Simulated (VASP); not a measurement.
What LDA and r²SCAN cost for BaHgO2

The system is a crystal of composition BaHgO2. A run at the r²SCAN level (4 atoms, 7×7×7 k mesh) took 13 min in VASP, with 1 MPI rank on an Intel Xeon Platinum 8488C (Sapphire Rapids).

Cell: 4 atoms, space group R-3m, edges of 6.932 Å, angles of 34.9°, 24.37 Å³ per atom. Single points with forces and stress, computed with VASP 6.6.1. Settings: no spin polarisation.

Method  Basis                       k mesh  Gap (eV)  Pressure (GPa)  Largest force (eV/Å)  Wall time  Hardware
LDA     PAW (Ba_sv, Hg, O), 600 eV  6×6×6   2.22      −3.3            0.174                 3.6 min    1 MPI rank, AMD EPYC 7R13 (Zen 3)
PBEsol  PAW (Ba_sv, Hg, O), 600 eV  6×6×6   2.29      −1.2            0.021                 2.8 min    1 MPI rank, AMD EPYC 7R13 (Zen 3)
r²SCAN  PAW (Ba_sv, Hg, O), 660 eV  7×7×7   2.75      0.0             0.021                 13 min     1 MPI rank, Intel Xeon Platinum 8488C (Sapphire Rapids)

No ratio to LDA is drawn for r²SCAN, since the runs differ in hardware and settings. The time of r²SCAN includes a first step with PBE, which took 3.6 min. A busy host probably lengthened the run of LDA.

Each step of the r²SCAN run was launched with:
    mpirun -np 1 vasp_std > vasp.out

Times are wall-clock times, each measured once on a host shared with other jobs, which makes it rough. Gaps are read on the k mesh, which can miss the band edges. Results belong to these settings; their convergence is not shown here.
